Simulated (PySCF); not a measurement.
# C6H7F3O2: results and run times by method

C6H7F3O2 (SMILES FC(F)(F)C1OCC12COC2) has 18 atoms, and is taken here as neutral and with spin multiplicity 1. An NMR calculation at the PBE0/pcSseg-1 level (222 basis functions) finished in 86 s in PySCF, on 1 thread of an AMD EPYC. Every run below took under five minutes.

Neighbour distances: C–F 1.33 to 1.34 Å, C–O 1.41 to 1.43 Å, C–C 1.51 to 1.53 Å, C–H 1.10 to 1.11 Å. NMR calculations, run with PySCF 2.14.0 (with in-house routines). Settings: density fitting.

| Method | Basis | Mean C shielding (ppm) | Mean H shielding (ppm) | HOMO–LUMO gap (eV) | Wall time | Hardware | Notes |
| --- | --- | --- | --- | --- | --- | --- | --- |
| PBE0 | pcSseg-1 (222 functions) | 101.0 | 26.32 | 8.62 | 86 s | 1 thread, AMD EPYC | continuum solvent, dimethylsulfoxide |
| WP04 | pcSseg-2 (494 functions) | 83.8 | 27.11 | 7.61 | 91 s | 2 threads, Intel Xeon Platinum 8559C (Emerald Rapids) |  |

No ratio is drawn from the two times, since the runs differ in hardware and settings.

Each time is the wall time of a single run on a host shared with other jobs, which makes it rough. Results belong to these settings; their convergence is not shown here.
